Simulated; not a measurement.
# The cost of calculations on C4H6Zn

C4H6Zn has 11 atoms, and is taken here as neutral and with spin multiplicity 1. A run at the r²SCAN-D4/def2-SVP level (117 basis functions) needed 11 s, on 2 threads of an AMD EPYC (Zen 3). Every run below took under a minute.

Neighbour distances: C–C 1.37 to 1.41 Å, C–H 1.08 Å. No bond of normal length joins C4H6 and Zn, which come within 2.48 Å. Single points, run with an electronic-structure code. Each one ran with 2 threads of an AMD EPYC (Zen 3).
- r²SCAN-D4 (def2-SVP, 117 functions; no search from other starts): 11 s; energy −1934.87885 hartree
- HF (STO-3G, 44 functions): 17 s; energy −1910.20019 hartree

No ratio is drawn from the two times, since the runs differ in settings. A busy host probably lengthened the run of HF/STO-3G.

The r²SCAN-D4/def2-SVP run was launched with `dft run input.yaml --threads 2 --pin off --max-ram 4350MiB --events-out events.jsonl --progress --plain --runs-dir runs`.

Times are wall-clock times, each measured once on a shared host, where other jobs can slow it. The times of the program are those of a development build of December 2026. Unless noted, its times include a search for a lower state from other starts. Results belong to these settings; their convergence is not shown here.
